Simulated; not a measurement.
# CH3Cl4NW: results and run times by method

CH3Cl4NW has 10 atoms, and is taken here with a charge of +1 and with spin multiplicity 2. A run at the CCSD(T)/def2-SVP level (147 basis functions) took 5.5 min, on 4 threads of an Arm Neoverse V1, building on an earlier run. Every run below took under ten minutes.

Neighbour distances: W–Cl 2.33 Å, W–N 1.72 Å, C–N 1.41 Å, C–H 1.11 Å. Single points, computed with an electronic-structure code. Settings: unrestricted; no search from other starts; core potential. Each one ran with 4 threads of an Arm Neoverse V1.
- PBE-D4 (def2-TZVP, 268 functions; started from an earlier run): 36 s; energy −2001.74134 hartree
- LC-ωPBE (def2-TZVP, 268 functions; started from an earlier run): 44 s; energy −2001.91093 hartree
- PBE0-D4 (def2-TZVP, 268 functions): 57 s; energy −2001.79717 hartree
- CCSD(T) (def2-SVP, 147 functions; 22 frozen orbitals; started from an earlier run): 5.5 min; energy −1998.87461 hartree, correlation energy −1.28983 hartree

No ratio to PBE-D4/def2-TZVP is drawn for LC-ωPBE/def2-TZVP, PBE0-D4/def2-TZVP or CCSD(T)/def2-SVP, because of different settings or a start from an earlier run. ⟨S²⟩ of the unrestricted determinant reaches 1.44, against 0.75 for a pure spin state. The T1 diagnostic reaches 0.061, so coupled cluster is less dependable here than usual.

The CCSD(T)/def2-SVP run was launched with `dft run in.yaml --threads 4 --pin off --events-out ev --progress --plain --max-ram 4787MiB`.

Each time is the wall time of a single run on a shared host, where other jobs can slow it. The program was a development build of December 2026, and later builds may differ in speed. The results hold for the settings shown, and need not be converged.
